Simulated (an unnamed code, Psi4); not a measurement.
# Timings for C2H7AlO: PBE0

C2H7AlO has 11 atoms, and is taken here with a charge of −1 and with spin multiplicity 2. A run at the PBE0/def2-TZVPD level (220 basis functions) needed 6.3 s in the unnamed code, on 2 threads of an Arm Neoverse V1.

Neighbour distances: Al–O 1.72 Å, Al–C 1.95 to 1.96 Å, O–H 0.96 Å, C–H 1.10 Å. Single point, run with the unnamed code. Settings: def2-TZVPD (220 functions); unrestricted; no search from other starts. PBE0 took 6.3 s on 2 threads of an Arm Neoverse V1. Result: energy −397.90861 hartree.

Another geometry was used too. Neighbour distances: Al–O 1.75 Å, Al–C 1.96 to 1.97 Å, O–H 0.97 Å, C–H 1.11 Å. Single point, computed with Psi4 1.11. Settings: def2-SVPD (143 functions); unrestricted; density fitting; PBE. Result: energy −397.61161 hartree.

The highest filled level lies above zero in at least one run, where the extra charge is then held only by the finite basis.

The PBE0/def2-TZVPD run was launched with `dft run input.yaml --threads 2 --pin off --max-ram 4350MiB --events-out events.jsonl --progress --plain --runs-dir runs`.

Times are wall-clock times, each measured once on a host shared with other jobs, which makes it rough. The unnamed code was a development build of December 2026, and later builds may differ in speed. Results belong to these settings; their convergence is not shown here.
